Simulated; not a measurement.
What PBE and RPA@PBE0 cost for CH3AlFI

CH3AlFI (SMILES [CH3][Al]([F])[I]) has 7 atoms, and is taken here as neutral and with spin multiplicity 3, which need not be its ground state. A run at the RPA@PBE0/def2-SVP level (87 basis functions) took 2.0 min, on 1 thread of an Arm Neoverse V1. Every run below took under five minutes.

Neighbour distances: Al–I 2.46 Å, Al–F 1.65 Å, Al–C 1.93 Å, C–H 1.09 Å. Single points, run with an electronic-structure code. Settings: def2-SVP (87 functions); unrestricted; core potential. Each one ran with 1 thread of an Arm Neoverse V1.

Method    Energy (hartree)  Correlation energy (hartree)  Wall time  Notes
BLYP      −679.55195        –                             80 s
PBE       −679.33877        –                             89 s
r²SCAN    −679.66254        –                             3.0 min
HF        −677.37851        –                             36 s
B3LYP     −679.75044        –                             70 s
BHLYP     −679.51533        –                             54 s
PBE0      −679.38740        –                             86 s
MP2       −677.86772        −0.48920                      35 s       11 frozen orbitals
RPA@PBE0  −678.08264        −0.74586                      2.0 min    11 frozen orbitals

No ratio to PBE is drawn for the higher levels, because of searches for a lower state.

The RPA@PBE0 run was launched with:
    dft run in.yaml --threads 1 --pin off --max-ram 2610MiB --events-out events.jsonl --progress --plain --runs-dir runs

Times are wall-clock times, each measured once on a host shared with other jobs, which makes it rough. The program was a development build of December 2026, and later builds may differ in speed. Unless noted, its times include a search for a lower state from other starts. Results belong to these settings; their convergence is not shown here.
